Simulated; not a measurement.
# How long does HSE06 take for BSi15C16?

The system is a supercell of composition BSi15C16 with a charge of −1 per cell. A run at the HSE06 level (32 atoms, 1×1×1 shifted k mesh) needed 22 s, on one NVIDIA H100 GPU and 2 threads of an AMD EPYC 7R13 (Zen 3), building on an earlier run. Every run below took under a minute.

Cell: 32 atoms, edges of 6.188, 6.188 and 10.129 Å, angles of 90°, 90° and 120°, 10.50 Å³ per atom. Single points with forces, run with an electronic-structure code. Settings: a 1×1×1 shifted k mesh; no spin polarisation. Each one ran with one NVIDIA H100 GPU and 2 threads of an AMD EPYC 7R13 (Zen 3).
- LDA (plane waves to 420 eV with PAW (an earlier set)): 5.6 s; gap 3.91 eV, largest force 0.055 eV/Å
- PBE (plane waves to 550 eV with PAW (an earlier set)): 5.5 s; gap 3.99 eV, largest force 0.007 eV/Å
- r²SCAN (plane waves to 500 eV with PAW (an earlier set)): 6.9 s; gap 4.44 eV, largest force 0.256 eV/Å
- HSE06 (plane waves to 420 eV with PAW (an earlier set); started from an earlier run; also populations and analysis of states): 22 s; largest force 0.158 eV/Å

No ratio to PBE is drawn for r²SCAN or HSE06, since the runs differ in settings. At one k point in this cell, the results of HSE06 may be off.

Another structure of this composition, at the start: 32 atoms, edges of 6.155, 6.155 and 10.077 Å, angles of 90°, 90° and 120°, 10.33 Å³ per atom. Relaxation of the atoms, run with an electronic-structure code. Further output: fields on a grid. Settings: plane waves to 500 eV with PAW; a 2×2×2 k mesh; no spin polarisation. r²SCAN took 42 s on 8 threads of an Intel Xeon at 2.5 GHz (Skylake/Cascade Lake). Result: gap 2.29 eV.

The r²SCAN (relaxation) run was launched with `dft run input.yaml --threads 8 --pin off --max-ram 20480MiB --backend cpu --events-out ev --progress --plain --runs-dir out`.

Each time is the wall time of a single run on a shared host, where other jobs can slow it. Other jobs may have used the GPU too. The times of the program are those of a development build of December 2026. Gaps lie between the cell's highest filled and lowest empty level on the k mesh. The 1×1×1 mesh is coarse, and a denser one would cost more. Results belong to these settings; their convergence is not shown here.
